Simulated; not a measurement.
# Timings for BH3BrCl: r²SCAN and PBE0

BH3BrCl has 6 atoms, and is taken here as neutral and with spin multiplicity 1. A geometry optimisation at the PBE0/def2-SVP level (79 basis functions) needed 6.5 s, on 2 threads of an AMD EPYC 9R45 (Zen 5).

Neighbour distances at the start: B–Cl 1.82 Å, Br–H 1.47 Å, B–H 1.20 Å. No bond of normal length joins BH2Cl and HBr, which come within 2.63 Å. Geometry optimisation, computed with an electronic-structure code. Settings: def2-SVP (79 functions). PBE0 took 6.5 s on 2 threads of an AMD EPYC 9R45 (Zen 5). Result: energy −3060.05682 hartree, dipole 0.95 D.

Neighbour distances at the start: B–Cl 1.82 Å, Br–H 1.50 Å, B–H 1.20 Å. No bond of normal length joins BH2Cl and HBr, which come within 2.57 Å. Geometry optimisation, computed with an electronic-structure code. Settings: def2-SVP (79 functions). r²SCAN took 20 s on 2 threads of an Arm Neoverse V2. Result: energy −3060.48869 hartree, dipole 0.95 D.

The PBE0 run was launched with `dft run input.yaml --threads 2 --pin off --max-ram 3072MiB --backend cpu --events-out ev --progress --plain --runs-dir out`.

Each time is the wall time of a single run on a shared host, where other jobs can slow it. The times of the program are those of a development build of December 2026. Unless noted, its times include a search for a lower state from other starts. The results hold for the settings shown, and need not be converged.
